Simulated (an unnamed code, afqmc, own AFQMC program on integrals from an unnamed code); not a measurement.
# How long does CCSDT(Q) take for CH3Ge?

CH3Ge has 5 atoms, and is taken here with a charge of +1 and with spin multiplicity 1. A run at the CCSDT(Q)/cc-pVTZ level (115 basis functions) finished in 24 s in the unnamed code, on one NVIDIA H100 GPU and 2 threads of an AMD EPYC 7R13 (Zen 3).

Neighbour distances: Ge–C 1.88 Å, Ge–H 1.58 Å, C–H 1.09 Å. Single points, run with the unnamed code.

| Method | Basis | Energy (hartree) | Correlation energy (hartree) | Wall time | Hardware | Notes |
| --- | --- | --- | --- | --- | --- | --- |
| PBE | cc-pVTZ (115 functions) | −2116.17535 | – | 6.0 s | 1 thread, AMD EPYC 7R13 (Zen 3) | unrestricted |
| r²SCAN | cc-pVTZ (115 functions) | −2116.51153 | – | 11 s | 1 thread, AMD EPYC 7R13 (Zen 3) | unrestricted |
| HF | cc-pVTZ (115 functions) | −2114.66702 | – | 8.5 s | 1 thread, AMD EPYC 7R13 (Zen 3) | unrestricted |
| B3LYP | cc-pVTZ (115 functions) | −2116.59937 | – | 7.5 s | 1 thread, AMD EPYC 7R13 (Zen 3) | unrestricted |
| PBE0 | cc-pVTZ (115 functions) | −2116.23277 | – | 6.5 s | 1 thread, AMD EPYC 7R13 (Zen 3) | unrestricted |
| ωB97M-V | cc-pVTZ (115 functions) | −2116.40387 | – | 26 s | 1 thread, AMD EPYC 7R13 (Zen 3) | unrestricted |
| B2PLYP | cc-pVTZ (115 functions) | −2116.09506 | – | 15 s | 1 thread, AMD EPYC 7R13 (Zen 3) | 15 frozen orbitals; unrestricted |
| MP2 | cc-pVDZ (56 functions) | −2114.76159 | −0.20921 | 1.4 s | 1 thread, Arm Neoverse V2 | 10 frozen orbitals; also forces |
| RPA@PBE | cc-pVTZ (115 functions) | −2115.06456 | −0.44413 | 9.5 s | 1 thread, AMD EPYC 7R13 (Zen 3) | 15 frozen orbitals; unrestricted |
| CCSD(T) | cc-pVTZ (115 functions) | −2114.92240 | −0.25535 | 7.0 s | 1 × NVIDIA H100 + 2 threads, AMD EPYC 7R13 (Zen 3) | 15 frozen orbitals; unrestricted |
| CCSDT(Q) | cc-pVTZ (115 functions) | −2114.92785 | −0.26080 | 24 s | 1 × NVIDIA H100 + 2 threads, AMD EPYC 7R13 (Zen 3) | 15 frozen orbitals; unrestricted |

No ratio to PBE/cc-pVTZ is drawn for the higher levels, because of different hardware or settings or searches for a lower state. ⟨S²⟩ of the unrestricted determinant reaches 0.91, against 0.00 for a pure spin state. CCSDT(Q)/cc-pVTZ lies 5.45 millihartree below CCSD(T)/cc-pVTZ. The T1 diagnostic reaches 0.096, so coupled cluster is less dependable here than usual.

The geometry is the same as above. Single point, computed with afqmc (an in-house AFQMC program). Settings: cc-pVTZ (115 functions); unrestricted; 10 correlated electrons; integrals made beforehand. AFQMC/HF (phaseless, with the HF trial state; statistical error 0.94 millihartree) result: energy −2114.92514 hartree.

The CCSDT(Q)/cc-pVTZ run was launched with `dft run in.yaml --threads 2 --pin off --events-out ev --progress --plain --max-ram 16896MiB --backend cuda --devices 0, --max-vram 18GiB`.

Each time is the wall time of a single run on a shared host, where other jobs can slow it. Other jobs may have used the GPU too. The unnamed code was a development build of December 2026, and later builds may differ in speed. Unless noted, its times include a search for a lower state from other starts. Results belong to these settings; their convergence is not shown here.
